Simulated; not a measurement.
# Timings for Be4Se4: PBE, PBE0 and more

Be4Se4 has 8 atoms, and is taken here with a charge of +1 and with spin multiplicity 2. A run at the PBE0-D4/def2-TZVP level (268 basis functions) needed 40 s, on 4 threads of an Arm Neoverse N1.

Neighbour distances: Be–Se 2.02 Å. Single points, computed with an electronic-structure code. Settings: def2-TZVP (268 functions); unrestricted; no search from other starts. Each one ran with 4 threads of an Arm Neoverse N1.
- PBE-D4 (started from an earlier run): 20 s; energy −9663.70452 hartree
- r²SCAN-D4 (started from an earlier run): 42 s; energy −9665.18229 hartree
- PBE0-D4: 40 s; energy −9664.02315 hartree

No ratio to PBE-D4 is drawn for r²SCAN-D4 or PBE0-D4, because of different settings or a start from an earlier run.

The PBE0-D4 run was launched with `dft run in.yaml --threads 4 --pin off --events-out ev --progress --plain --max-ram 4787MiB`.

Each time is the wall time of a single run on a host shared with other jobs, which makes it rough. The program was a development build of December 2026, and later builds may differ in speed. The results hold for the settings shown, and need not be converged.
